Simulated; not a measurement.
# Timings for Zn16Ge16P31: PBEsol and HSE06

The system is a supercell of composition Zn16Ge16P31 with a charge of +3 per cell. A run at the HSE06 level (63 atoms, 1×1×1 shifted k mesh) needed 26 s, on one NVIDIA GB200 GPU and 8 threads of an Arm Neoverse V2. Every run below took under a minute.

Cell: 63 atoms, edges of 10.848, 10.848 and 10.709 Å, angles of 90°, 20.00 Å³ per atom. Single point with forces, populations and analysis of states, run with an electronic-structure code. Settings: plane waves to 420 eV with PAW; a 1×1×1 shifted k mesh; no spin polarisation; symmetry off. HSE06 took 26 s on one NVIDIA GB200 GPU and 8 threads of an Arm Neoverse V2. Result: largest force 0.419 eV/Å.

At one k point in this cell, the results of HSE06 may be off.

Starting cell: 63 atoms, edges of 10.848, 10.848 and 10.709 Å, angles of 90°, 20.00 Å³ per atom. Its atoms' positions may differ from those above. Relaxation of the atoms, run with an electronic-structure code. Further output: populations. Settings: plane waves to 420 eV with PAW; a 1×1×1 shifted k mesh; no spin polarisation; symmetry off. PBEsol took 4.6 s on one NVIDIA GB200 GPU and 8 threads of an Arm Neoverse V2. Result: gap 0.08 eV.

The HSE06 run was launched with `dft run in.yaml --threads 8 --pin off --max-ram 118750MiB --runs-dir r --events-out ev --progress --plain --backend cuda --devices 0, --max-vram 170GiB`.

Times are wall-clock times, each measured once on a host shared with other jobs, which makes it rough. Other jobs may have used the GPU too. The times of the program are those of a development build of December 2026. Gaps lie between the cell's highest filled and lowest empty level on the k mesh. Results belong to these settings; their convergence is not shown here.
